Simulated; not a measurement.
# What PBE and CCSDT(Q) cost for AsF

AsF has 2 atoms, and is taken here with a charge of +1 and with spin multiplicity 6, which need not be its ground state. A run at the CCSDT(Q)/cc-pVDZ level (41 basis functions) finished in 7.0 s, on 1 thread of an Arm Neoverse V1. Every run below took under ten seconds.

Neighbour distances: As–F 1.78 Å. Single points, run with an electronic-structure code. Settings: cc-pVDZ (41 functions). Each one ran with 1 thread of an Arm Neoverse V1.

| Method | Energy (hartree) | Correlation energy (hartree) | Wall time | Notes |
| --- | --- | --- | --- | --- |
| PBE | −2334.41123 | – | 1.2 s | unrestricted |
| r²SCAN | −2334.80870 | – | 2.7 s | unrestricted; also forces |
| HF | −2332.92661 | – | 0.54 s | unrestricted |
| B3LYP | −2334.87467 | – | 1.1 s | unrestricted |
| HSE06 | −2334.48988 | – | 1.4 s | unrestricted |
| ωB97X-V | −2334.59494 | – | 3.9 s | unrestricted |
| B2PLYP | −2334.36537 | – | 1.5 s | 15 frozen orbitals; unrestricted |
| MP2 | −2333.10779 | −0.18929 | 0.36 s | 10 frozen orbitals; restricted open-shell; no search from other starts |
| RPA@PBE | −2333.20919 | −0.31102 | 1.7 s | 15 frozen orbitals; unrestricted |
| CCSD(T) | −2333.11352 | −0.18691 | 2.4 s | 15 frozen orbitals; unrestricted; also forces |
| CCSDT(Q) | −2333.11392 | −0.18730 | 7.0 s | 15 frozen orbitals; unrestricted |

No ratio to PBE is drawn for the higher levels, because of different settings or searches for a lower state. CCSDT(Q) lies 0.40 millihartree below CCSD(T).

The CCSDT(Q) run was launched with `dft run in.yaml --threads 1 --pin off --events-out ev --progress --plain --max-ram 2393MiB`.

Times are wall-clock times, each measured once on a host shared with other jobs, which makes it rough. The times of the program are those of a development build of December 2026. Unless noted, its times include a search for a lower state from other starts. The results hold for the settings shown, and need not be converged.
